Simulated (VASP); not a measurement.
# Be4ZnTe: results and run times by method

The system is a crystal of composition Be4ZnTe. A run at the r²SCAN level (6 atoms, 8×8×8 k mesh) finished in 13 min in VASP, with 1 MPI rank on an AMD EPYC (Zen 5).

Cell: 6 atoms, space group Cmmm, edges of 5.869, 5.869 and 3.777 Å, angles of 90°, 90° and 137°, 14.80 Å³ per atom. Single points with forces, stress and fields on a grid, computed with VASP 6.6.1. Settings: an 8×8×8 k mesh; no spin polarisation. Each one ran with 1 MPI rank on an AMD EPYC (Zen 5).

| Method | Basis | Gap (eV) | Pressure (GPa) | Largest force (eV/Å) | Wall time |
| --- | --- | --- | --- | --- | --- |
| PBE | PAW (Be, Te, Zn), 600 eV | none | 0.1 | 0.004 | 3.2 min |
| r²SCAN | PAW (Be, Te, Zn), 660 eV | none | 0.0 | 0.045 | 13 min |

No ratio is drawn from the two times, since the runs differ in settings. The time of r²SCAN includes a first step with PBE, which took 3.0 min.

Each step of the r²SCAN run was launched with `mpirun -np 1 vasp_std > vasp.out`.

Each time is the wall time of a single run on a host shared with other jobs, which makes it rough. Results belong to these settings; their convergence is not shown here.
